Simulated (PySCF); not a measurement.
# The cost of calculations on C2H10BNO2Si2

C2H10BNO2Si2 (SMILES OB(O)C1C[SiH2]N[SiH2]1) has 18 atoms, and is taken here as neutral and with spin multiplicity 1. An NMR calculation at the PBE0/pcSseg-1 level (200 basis functions) needed 60 s in PySCF, on 1 thread of an Arm Neoverse N1. Every run below took under five minutes.

Neighbour distances include: Si–N 1.74 to 1.75 Å, Si–C 1.89 to 1.90 Å, B–O 1.36 to 1.37 Å, C–C 1.55 Å. NMR calculations, run with PySCF 2.14.0 (with in-house routines). Settings: pcSseg-1 (200 functions); density fitting. Each run used 1 thread of an Arm Neoverse N1.

| Method | Mean C shielding (ppm) | Mean H shielding (ppm) | HOMO–LUMO gap (eV) | Wall time | Notes |
| --- | --- | --- | --- | --- | --- |
| CAM-B3LYP | 174.5 | 28.48 | 9.92 | 80 s |  |
| PBE0 | 176.2 | 28.11 | 7.75 | 60 s | continuum solvent, methanol |

No cost ratio is given, since the runs differ in settings.

Times are wall-clock times, each measured once on a shared host, where other jobs can slow it. The results hold for the settings shown, and need not be converged.
